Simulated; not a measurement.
# How long does r²SCAN take for InBGeH3Cl?

InBGeH3Cl has 7 atoms, and is taken here as neutral and with spin multiplicity 1. A run at the r²SCAN-D4/def2-SVP level (105 basis functions) finished in 2.4 s, on 2 threads of an Arm Neoverse V1. Every run below took under ten seconds.

Neighbour distances include: In–Ge 2.87 Å, In–Cl 2.63 Å, Ge–Cl 2.40 Å, B–Ge 2.03 Å. Single points, run with an electronic-structure code. Each one ran with 2 threads of an Arm Neoverse V1.

| Method | Basis | Energy (hartree) | Wall time | Notes |
| --- | --- | --- | --- | --- |
| r²SCAN-D4 | def2-SVP (105 functions) | −2753.61515 | 2.4 s | no search from other starts; core potential |
| HF | STO-3G (62 functions) | −8215.30708 | 0.68 s |  |

No cost ratio is given, since the runs differ in settings.

The r²SCAN-D4/def2-SVP run was launched with `dft run input.yaml --threads 2 --pin off --max-ram 4350MiB --events-out events.jsonl --progress --plain --runs-dir runs`.

Each time is the wall time of a single run on a shared host, where other jobs can slow it. The program was a development build of December 2026, and later builds may differ in speed. Unless noted, its times include a search for a lower state from other starts. The results hold for the settings shown, and need not be converged.
